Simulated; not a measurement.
How long does CCSD(T) take for AlHO2?

AlHO2 has 4 atoms, and is taken here with a charge of +1 and with spin multiplicity 2. A run at the CCSD(T)/def2-TZVPP level (118 basis functions) finished in 35 s, on one NVIDIA H100 GPU and 2 threads of an AMD EPYC 7R13 (Zen 3).

Neighbour distances: Al–O 1.73 Å, Al–H 1.57 Å. Single points, computed with an electronic-structure code. Settings: unrestricted.

Method   Basis                       Energy (hartree)  Correlation energy (hartree)  Wall time  Hardware                                            Notes
BLYP     def2-QZVPP (214 functions)  −393.06372        –                             2.8 min    1 thread, Arm Neoverse V2
PBE      def2-QZVPP (214 functions)  −392.76685        –                             2.5 min    1 thread, Arm Neoverse V2
B97M-V   def2-QZVPP (214 functions)  −392.95221        –                             7.6 min    1 thread, Arm Neoverse V2
r²SCAN   def2-QZVPP (214 functions)  −392.96123        –                             5.8 min    1 thread, Arm Neoverse V2
HF       def2-QZVPP (214 functions)  −391.90737        –                             76 s       1 thread, Arm Neoverse V2
B3LYP    def2-QZVPP (214 functions)  −393.07417        –                             3.9 min    1 thread, Arm Neoverse V2
PBE0     def2-QZVPP (214 functions)  −392.77186        –                             3.0 min    1 thread, Arm Neoverse V2
ωB97M-V  def2-QZVPP (214 functions)  −392.98157        –                             12 min     1 thread, Arm Neoverse V2
B2PLYP   def2-QZVPP (214 functions)  −392.83978        –                             3.0 min    1 thread, Arm Neoverse V2                           7 frozen orbitals
CCSD(T)  def2-TZVPP (118 functions)  −392.33023        −0.43698                      35 s       1 × NVIDIA H100 + 2 threads, AMD EPYC 7R13 (Zen 3)  7 frozen orbitals

No ratio to PBE/def2-QZVPP is drawn for the higher levels, because of different hardware or settings or searches for a lower state. ⟨S²⟩ of the unrestricted determinant reaches 1.78, against 0.75 for a pure spin state. The T1 diagnostic reaches 0.051, so coupled cluster is less dependable here than usual.

The CCSD(T)/def2-TZVPP run was launched with:
    dft run in.yaml --threads 2 --pin off --events-out ev --progress --plain --max-ram 23808MiB --backend cuda --devices 0, --max-vram 18GiB

Each time is the wall time of a single run on a host shared with other jobs, which makes it rough. Other jobs may have used the GPU too. The times of the program are those of a development build of December 2026. Unless noted, its times include a search for a lower state from other starts. The results hold for the settings shown, and need not be converged.
